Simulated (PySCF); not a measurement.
What PBE and PBE0 cost for C8H7ClO

C8H7ClO (SMILES Cc1ccccc1C(=O)Cl) has 17 atoms, and is taken here as neutral and with spin multiplicity 1. An NMR calculation at the PBE0/pcSseg-1 level (212 basis functions) needed 39 s in PySCF, on 1 thread of an Arm Neoverse V1. Every run below took under a minute.

Neighbour distances: C–Cl 1.80 Å, C–O 1.19 Å, C–C 1.39 to 1.50 Å, C–H 1.09 to 1.10 Å. NMR calculations, computed with PySCF 2.14.0 (with in-house routines). Settings: pcSseg-1 (212 functions); density fitting. Each run used 1 thread of an Arm Neoverse V1.

Method  Mean C shielding (ppm)  Mean H shielding (ppm)  HOMO–LUMO gap (eV)  Wall time  Notes
PBE     51.7                    25.66                   3.73                56 s
PBE0    54.2                    25.57                   5.49                39 s       continuum solvent, cyclohexane

No ratio is drawn from the two times, since the runs differ in settings.

Times are wall-clock times, each measured once on a shared host, where other jobs can slow it. Results belong to these settings; their convergence is not shown here.
